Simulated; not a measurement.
# The cost of calculations on AlH12O6

AlH12O6 has 19 atoms, and is taken here with a charge of +3 and with spin multiplicity 1. A run at the CCSD(T)/def2-SVP level (162 basis functions) finished in 68 s, on 4 threads of an Intel Xeon Platinum 8259CL (Cascade Lake), building on an earlier run. Every run below took under five minutes.

Neighbour distances: Al–O 1.93 Å, O–H 0.98 Å. Single points, run with an electronic-structure code. Settings: no search from other starts. Hardware for each run: 4 threads of an Intel Xeon Platinum 8259CL (Cascade Lake).

| Method | Basis | Energy (hartree) | Correlation energy (hartree) | HOMO–LUMO gap (eV) | Wall time | Notes |
| --- | --- | --- | --- | --- | --- | --- |
| BLYP-D4 | def2-TZVP (295 functions) | −700.22483 | – | 8.20 | 6.5 s | started from an earlier run |
| PBE-D4 | def2-TZVP (295 functions) | −699.67312 | – | 8.31 | 6.0 s | started from an earlier run |
| r²SCAN-D4 | def2-TZVP (295 functions) | −700.05929 | – | 9.47 | 9.0 s | started from an earlier run |
| HF | 6-31G (91 functions) | −697.08859 | – | 19.93 | 1.3 s |  |
| CAM-B3LYP-D4 | def2-TZVP (295 functions) | −700.17258 | – | 13.65 | 11 s | started from an earlier run |
| PBE0-D4 | def2-TZVP (295 functions) | −699.70887 | – | 11.24 | 15 s | started from an earlier run; also forces |
| ωB97M-V | def2-TZVP (295 functions) | −700.13320 | – | 15.43 | 21 s | started from an earlier run |
| MP2 | def2-TZVP (295 functions) | −699.00760 | −1.54864 | – | 12 s | 11 frozen orbitals; started from an earlier run |
| RPA@PBE | def2-TZVP (295 functions) | −699.76295 | −2.37559 | – | 15 s | 11 frozen orbitals; started from an earlier run |
| CCSD(T) | def2-SVP (162 functions) | −698.14301 | −1.31295 | – | 68 s | 11 frozen orbitals; started from an earlier run |

No ratio to PBE-D4/def2-TZVP is drawn for the higher levels, because of different settings or a start from an earlier run.

The CCSD(T)/def2-SVP run was launched with `dft run in.yaml --threads 4 --pin off --events-out ev --progress --plain --max-ram 8704MiB`.

Times are wall-clock times, each measured once on a host shared with other jobs, which makes it rough. The program was a development build of December 2026, and later builds may differ in speed. Results belong to these settings; their convergence is not shown here.
